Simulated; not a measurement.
The cost of calculations on ZrN3

ZrN3 has 4 atoms, and is taken here as neutral and with spin multiplicity 6, which need not be its ground state. A run at the CCSDT(Q)/def2-SVP level (73 basis functions) finished in 83 s, on one NVIDIA H100 GPU and 2 threads of an AMD EPYC 7R13 (Zen 3). Every run below took under ten minutes.

Neighbour distances: Zr–N 1.77 to 2.32 Å, N–N 1.14 Å. Single points, computed with an electronic-structure code. Settings: def2-SVP (73 functions); unrestricted; core potential.

Method    Energy (hartree)  Correlation energy (hartree)  Dipole (D)  Wall time  Hardware                                            Notes
PBE       −210.75728        –                             –           44 s       1 thread, AMD EPYC 7R13 (Zen 3)
r²SCAN    −210.86416        –                             0.11        68 s       1 thread, AMD EPYC 7R13 (Zen 3)                     also forces
HF        −209.57687        –                             –           13 s       1 thread, AMD EPYC 7R13 (Zen 3)
B3LYP     −210.93390        –                             –           15 s       1 thread, AMD EPYC 7R13 (Zen 3)
PBE0      −210.72803        –                             0.08        15 s       1 thread, AMD EPYC 7R13 (Zen 3)                     also forces
ωB97M-V   −210.79043        –                             0.13        1.9 min    1 thread, AMD EPYC 7R13 (Zen 3)                     also forces
B2PLYP    −210.60533        –                             –           35 s       1 thread, AMD EPYC 7R13 (Zen 3)                     7 frozen orbitals
RPA@PBE   −210.29479        −0.76855                      –           57 s       1 thread, AMD EPYC 7R13 (Zen 3)                     7 frozen orbitals
CCSD(T)   −210.07915        −0.50228                      –           5.1 min    1 thread, AMD EPYC 7R13 (Zen 3)                     7 frozen orbitals; also forces
CCSDT(Q)  −210.08260        −0.50573                      –           83 s       1 × NVIDIA H100 + 2 threads, AMD EPYC 7R13 (Zen 3)  7 frozen orbitals

No ratio to PBE is drawn for the higher levels, because of different hardware or settings or searches for a lower state. CCSDT(Q) lies 3.45 millihartree below CCSD(T).

The CCSDT(Q) run was launched with:
    dft run in.yaml --threads 2 --pin off --events-out ev --progress --plain --max-ram 23808MiB --backend cuda --devices 0, --max-vram 18GiB

Each time is the wall time of a single run on a shared host, where other jobs can slow it. Other jobs may have used the GPU too. The times of the program are those of a development build of December 2026. Unless noted, its times include a search for a lower state from other starts. The results hold for the settings shown, and need not be converged.
